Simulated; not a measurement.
# How long does RPA@PBE take for CuCd5S4I4?

CuCd5S4I4 has 14 atoms, and is taken here as neutral and with spin multiplicity 2. A run at the RPA@PBE/def2-SVP level (362 basis functions) needed 13 s, on one NVIDIA H100 GPU and 2 threads of an AMD EPYC 7R13 (Zen 3), building on an earlier run. Every run below took under a minute.

Neighbour distances include: Cd–I 2.70 to 2.97 Å, Cd–Cd 3.15 to 3.54 Å, Cu–I 2.63 Å, Cu–Cd 2.83 to 3.31 Å. Single points, computed with an electronic-structure code. Settings: unrestricted; no search from other starts; core potential; started from an earlier run. Each run used one NVIDIA H100 GPU and 2 threads of an AMD EPYC 7R13 (Zen 3).

| Method | Basis | Energy (hartree) | Correlation energy (hartree) | Dipole (D) | Wall time | Notes |
| --- | --- | --- | --- | --- | --- | --- |
| PBE-D4 | def2-SVP (362 functions) | −5261.65596 | – | – | 8.0 s |  |
| r²SCAN-D4 | def2-TZVP (593 functions) | −5264.26065 | – | 6.50 | 24 s | density fitting; also forces |
| PBE0-D4 | def2-SVP (362 functions) | −5261.84702 | – | – | 8.5 s |  |
| PBE-QIDH | def2-TZVP (593 functions) | −5260.96012 | – | – | 24 s | 45 frozen orbitals; density fitting |
| MP2 | def2-SVP (362 functions) | −5252.77096 | −3.11927 | – | 11 s | 45 frozen orbitals |
| RPA@PBE | def2-SVP (362 functions) | −5253.83369 | −4.48549 | – | 13 s | 45 frozen orbitals |

No ratio to PBE-D4/def2-SVP is drawn for the higher levels, because of different settings or a start from an earlier run.

The RPA@PBE/def2-SVP run was launched with `dft run in.yaml --threads 2 --pin off --events-out ev --progress --plain --max-ram 32768MiB --backend cuda --devices 0, --max-vram 18GiB`.

Each time is the wall time of a single run on a shared host, where other jobs can slow it. Other jobs may have used the GPU too. The program was a development build of December 2026, and later builds may differ in speed. Results belong to these settings; their convergence is not shown here.
